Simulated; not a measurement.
# Timings for C2N2Zn: PBE, PBE0 and more

C2N2Zn has 5 atoms, and is taken here as neutral and with spin multiplicity 3, which need not be its ground state. A run at the PBE0-D4/def2-TZVP level (172 basis functions) took 38 s, on 4 threads of an Arm Neoverse V1. Every run below took under a minute.

Neighbour distances: Zn–C 1.89 Å, C–N 1.16 Å. Single points, run with an electronic-structure code. Settings: def2-TZVP (172 functions); unrestricted; no search from other starts. Hardware for each run: 4 threads of an Arm Neoverse V1.

| Method | Energy (hartree) | Wall time | Notes |
| --- | --- | --- | --- |
| PBE-D4 | −1964.47872 | 23 s | started from an earlier run |
| r²SCAN-D4 | −1964.84202 | 46 s | started from an earlier run |
| PBE0-D4 | −1964.48585 | 38 s |  |

No ratio to PBE-D4 is drawn for r²SCAN-D4 or PBE0-D4, because of different settings or a start from an earlier run.

The PBE0-D4 run was launched with `dft run in.yaml --threads 4 --pin off --events-out ev --progress --plain --max-ram 3916MiB`.

Times are wall-clock times, each measured once on a shared host, where other jobs can slow it. The times of the program are those of a development build of December 2026. Results belong to these settings; their convergence is not shown here.
